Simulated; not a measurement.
# The cost of calculations on CH4MgNSi

CH4MgNSi (SMILES [NH2+]=C=[SiH][MgH]) has 8 atoms, and is taken here with a charge of +1 and with spin multiplicity 1. A run at the CCSD(T)/def2-TZVPP level (192 basis functions) needed 57 s, on 2 threads of an Intel Xeon Platinum 8259CL (Cascade Lake). Every run below took under a minute.

Neighbour distances include: Mg–Si 2.65 Å, Si–C 1.71 Å, C–N 1.26 Å, Si–H 1.49 Å. Single points, computed with an electronic-structure code. Settings: def2-TZVPP (192 functions). Each one ran with 2 threads of an Intel Xeon Platinum 8259CL (Cascade Lake).

| Method | Energy (hartree) | Correlation energy (hartree) | HOMO–LUMO gap (eV) | Wall time | Notes |
| --- | --- | --- | --- | --- | --- |
| PBE-D4 | −584.17205 | – | – | 2.4 s |  |
| r²SCAN-D4 | −584.44578 | – | – | 4.0 s |  |
| B3LYP-D4 | −584.60976 | – | – | 3.1 s |  |
| PBE0-D4 | −584.21676 | – | 4.94 | 2.9 s |  |
| ωB97M-V | −584.48012 | – | – | 9.0 s |  |
| CCSD(T) | −583.65258 | −0.72126 | – | 57 s | 8 frozen orbitals |

On like hardware and at like settings, r²SCAN-D4 took about 1.7 times as long as PBE-D4, ωB97M-V about 3.8 times and CCSD(T) about 24 times.

The CCSD(T) run was launched with `dft run in.yaml --threads 2 --pin off --events-out ev --progress --plain --max-ram 4352MiB`.

Times are wall-clock times, each measured once on a shared host, where other jobs can slow it. The program was a development build of December 2026, and later builds may differ in speed. Unless noted, its times include a search for a lower state from other starts. Results belong to these settings; their convergence is not shown here.
